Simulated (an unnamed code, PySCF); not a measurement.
# Timings for C4H12Si2: OLYP, B3LYP and more

C4H12Si2 (SMILES [SiH3]C[SiH2]C1CC1) has 18 atoms, and is taken here as neutral and with spin multiplicity 1. An NMR calculation at the B3LYP/pcSseg-1 level (176 basis functions) finished in 23 s in PySCF, on 1 thread of an Arm Neoverse V1.

Neighbour distances: Si–C 1.88 to 1.90 Å, C–C 1.49 to 1.50 Å, Si–H 1.46 to 1.47 Å, C–H 1.08 to 1.09 Å. NMR calculations, computed with PySCF 2.14.0 (with in-house routines). Settings: density fitting. Hardware for each run: 1 thread of an Arm Neoverse V1.

| Method | Basis | Mean C shielding (ppm) | Mean H shielding (ppm) | HOMO–LUMO gap (eV) | Wall time | Notes |
| --- | --- | --- | --- | --- | --- | --- |
| OLYP | 6-31++G** (188 functions) | 193.7 | 30.06 | 5.67 | 37 s |  |
| B3LYP | pcSseg-1 (176 functions) | 183.9 | 30.07 | 8.16 | 23 s | continuum solvent, methanol; also field gradients |
| PBE0 | pcSseg-1 (176 functions) | 188.5 | 29.95 | 8.62 | 22 s | also field gradients |

No ratio to OLYP/6-31++G** is drawn for B3LYP/pcSseg-1 or PBE0/pcSseg-1, since the runs differ in settings.

Neighbour distances: Si–C 1.88 to 1.90 Å, C–C 1.49 to 1.50 Å, Si–H 1.46 to 1.47 Å, C–H 1.08 to 1.09 Å. Single point, computed with the unnamed code. Settings: def2-SVP (152 functions); no search from other starts. r²SCAN-D4 result: energy −738.15545 hartree.

The r²SCAN-D4/def2-SVP run was launched with `dft run input.yaml --threads 4 --pin off --max-ram 7830MiB --events-out events.jsonl --progress --plain --runs-dir runs`.

Each time is the wall time of a single run on a shared host, where other jobs can slow it. The results hold for the settings shown, and need not be converged.
